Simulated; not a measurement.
# C2H7AlSSi at 2 levels of theory: results, times and hardware

C2H7AlSSi has 12 atoms, and is taken here with a charge of +1 and with spin multiplicity 2. A run at the ωB97X/def2-mTZVPP level (149 basis functions) finished in 5.5 s, on 4 threads of an Intel Xeon 6975P-C (Granite Rapids). Every run below took under ten seconds.

Neighbour distances include: Al–S 2.12 Å, C–S 1.92 Å, Si–C 1.89 Å, Al–C 1.92 Å. Single point with forces, computed with an electronic-structure code. Settings: def2-mTZVPP (149 functions); unrestricted; no search from other starts. ωB97X took 5.5 s on 4 threads of an Intel Xeon 6975P-C (Granite Rapids). Result: energy −1010.21128 hartree.

Another geometry was used too. Neighbour distances include: Al–S 2.06 Å, C–S 2.07 Å, Si–C 1.93 Å, Al–C 1.90 Å. The geometry need not be a minimum. Single point, run with an electronic-structure code. Settings: STO-3G (44 functions); unrestricted. r²SCAN50-D3(BJ)-ATM took 1.4 s on 4 threads of an Intel Xeon 6975P-C (Granite Rapids). Result: energy −998.57966 hartree.

The ωB97X/def2-mTZVPP run was launched with `dft run in.yaml --threads 4 --pin off --events-out ev --progress --plain --max-ram 10444MiB`.

Each time is the wall time of a single run on a shared host, where other jobs can slow it. The times of the program are those of a development build of December 2026. Unless noted, its times include a search for a lower state from other starts. The results hold for the settings shown, and need not be converged.
